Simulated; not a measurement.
The cost of calculations on CH4SSi

CH4SSi has 7 atoms, and is taken here as neutral and with spin multiplicity 1. A run at the CCSD(T)/def2-TZVPP level (171 basis functions) needed 21 s, on 2 threads of an Arm Neoverse V2. Every run below took under a minute.

Neighbour distances: Si–S 1.94 Å, Si–C 1.85 Å, Si–H 1.49 Å, C–H 1.09 Å. The geometry need not be a minimum. Single points, computed with an electronic-structure code. Hardware for each run: 2 threads of an Arm Neoverse V2.

Method     Basis                       Energy (hartree)  Correlation energy (hartree)  HOMO–LUMO gap (eV)  Wall time  Notes
BLYP-D4    def2-TZVPP (171 functions)  −728.23844        –                             –                   1.7 s
PBE-D4     def2-TZVPP (171 functions)  −727.88035        –                             –                   1.6 s
B97M-V     def2-TZVPP (171 functions)  −728.08293        –                             –                   7.0 s
r²SCAN-D4  def2-TZVPP (171 functions)  −728.17642        –                             –                   3.4 s
B3LYP-D4   def2-TZVPP (171 functions)  −728.30500        –                             –                   2.4 s
PBE0-D4    def2-TZVPP (171 functions)  −727.94618        –                             4.93                2.3 s
ωB97M-V    def2-TZVPP (171 functions)  −728.18449        –                             –                   7.5 s
B2PLYP     def2-TZVPP (171 functions)  −727.96769        –                             –                   3.6 s      11 frozen orbitals
MP2        def2-QZVPP (317 functions)  −727.23817        −0.49748                      –                   11 s       11 frozen orbitals
RPA@PBE    def2-TZVPP (171 functions)  −727.48723        −0.80644                      –                   3.2 s      11 frozen orbitals
CCSD(T)    def2-TZVPP (171 functions)  −727.24297        −0.52411                      –                   21 s       11 frozen orbitals

On like hardware and at like settings, B2PLYP/def2-TZVPP took about 2.2 times as long as PBE-D4/def2-TZVPP, RPA@PBE/def2-TZVPP about 1.9 times and CCSD(T)/def2-TZVPP about 12 times. No ratio to PBE-D4/def2-TZVPP is drawn for MP2/def2-QZVPP, since the runs differ in settings.

The CCSD(T)/def2-TZVPP run was launched with:
    dft run in.yaml --threads 2 --pin off --events-out ev --progress --plain --max-ram 4352MiB

Each time is the wall time of a single run on a host shared with other jobs, which makes it rough. The program was a development build of December 2026, and later builds may differ in speed. Unless noted, its times include a search for a lower state from other starts. Results belong to these settings; their convergence is not shown here.
